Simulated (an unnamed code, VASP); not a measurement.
# The cost of calculations on Hf2CuSb3

The system is a crystal of composition Hf2CuSb3. A relaxation of cell and atoms at the r²SCAN+rVV10 level (6 atoms, 6×6×6 k mesh) needed 60 min in VASP, with 1 MPI rank on an Intel Xeon.

Starting cell: 6 atoms, space group R-3m, edges of 5.294 Å, angles of 71.2°, 21.50 Å³ per atom. Relaxation of cell and atoms, computed with VASP 6.6.1. Settings: plane waves to 660 eV with PAW (Cu, Hf_pv, Sb); a 6×6×6 k mesh; no spin polarisation. r²SCAN+rVV10 took 60 min with 1 MPI rank on an Intel Xeon. Result: relaxed volume 21.69 Å³/atom, no gap.

The time of r²SCAN+rVV10 includes a first relaxation with PBE, which took 16 min.

Starting cell: 6 atoms, space group P1, edges of 5.290, 5.371 and 5.316 Å, angles of 71.9°, 71° and 70.9°, 21.90 Å³ per atom. Relaxation of cell and atoms, run with the unnamed code. Settings: plane waves to 420 eV with PAW; a 4×4×4 k mesh; no spin polarisation; PBEsol. Result: relaxed volume 21.63 Å³/atom, no gap.

Each step of the r²SCAN+rVV10 run was launched with `mpirun -np 1 vasp_std > vasp.out`.

Each time is the wall time of a single run on a host shared with other jobs, which makes it rough. The results hold for the settings shown, and need not be converged.
